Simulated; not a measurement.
# SiPSO: results and run times by method

SiPSO (SMILES [O-][Si]1=PS1) has 4 atoms, and is taken here with a charge of −1 and with spin multiplicity 1. A run at the CCSD(T)/def2-SVPD level (98 basis functions) finished in 26 s, on 1 thread of an Intel Xeon at 2.5 GHz (Skylake/Cascade Lake). Every run below took under a minute.

Neighbour distances: P–S 2.41 Å, Si–S 2.12 Å, Si–P 2.09 Å, Si–O 1.56 Å. Single points, run with an electronic-structure code. Each run used 1 thread of an Intel Xeon at 2.5 GHz (Skylake/Cascade Lake).
- PBE0 (def2-TZVPD, 172 functions; also forces): 17 s; energy −1103.97022 hartree, HOMO–LUMO gap 3.53 eV
- MP2 (def2-TZVPPD, 187 functions; 16 frozen orbitals): 24 s; energy −1102.87828 hartree, correlation energy −0.67641 hartree
- CCSD(T) (def2-SVPD, 98 functions; 16 frozen orbitals): 26 s; energy −1102.35614 hartree, correlation energy −0.60004 hartree

No ratio to PBE0/def2-TZVPD is drawn for MP2/def2-TZVPPD or CCSD(T)/def2-SVPD, since the runs differ in settings.

Another geometry was used too. Neighbour distances: P–S 2.27 Å, Si–S 2.17 Å, Si–P 2.11 Å, Si–O 1.52 Å. Single point, computed with an electronic-structure code. Settings: def2-SVPD (98 functions); no search from other starts. r²SCAN-D4 took 12 s on 1 thread of an Intel Xeon at 2.5 GHz (Skylake/Cascade Lake). Result: energy −1103.88329 hartree.

A busy host probably lengthened the run of r²SCAN-D4.

The CCSD(T)/def2-SVPD run was launched with `dft run input.yaml --threads 1 --pin off --max-ram 2610MiB --events-out events.jsonl --progress --plain --runs-dir runs`.

Each time is the wall time of a single run on a shared host, where other jobs can slow it. The times of the program are those of a development build of December 2026. Unless noted, its times include a search for a lower state from other starts. Results belong to these settings; their convergence is not shown here.
